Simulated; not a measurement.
# The cost of calculations on AlBNH3F

AlBNH3F has 7 atoms, and is taken here with a charge of +1 and with spin multiplicity 3, which need not be its ground state. A run at the PBE0/def2-TZVPD level (184 basis functions) finished in 11 s, on 1 thread of an Intel Xeon 6975P-C (Granite Rapids). Every run below took under a minute.

Neighbour distances include: Al–F 1.90 Å, Al–N 1.81 Å, Al–B 2.38 Å, B–F 1.52 Å. Single point, computed with an electronic-structure code. Settings: def2-TZVPD (184 functions); unrestricted. PBE0 took 11 s on 1 thread of an Intel Xeon 6975P-C (Granite Rapids). Result: energy −423.06273 hartree.

Another geometry was used too. Neighbour distances include: Al–F 1.78 Å, Al–N 1.84 Å, Al–B 2.32 Å, B–F 1.52 Å. Single point, computed with an electronic-structure code. Settings: def2-SVP (75 functions); unrestricted; no search from other starts. r²SCAN-D4 took 2.1 s on 1 thread of an Intel Xeon 6975P-C (Granite Rapids). Result: energy −422.95734 hartree.

The PBE0/def2-TZVPD run was launched with `dft run input.yaml --threads 1 --pin off --max-ram 2610MiB --events-out events.jsonl --progress --plain --runs-dir runs`.

Each time is the wall time of a single run on a host shared with other jobs, which makes it rough. The times of the program are those of a development build of December 2026. Unless noted, its times include a search for a lower state from other starts. The results hold for the settings shown, and need not be converged.
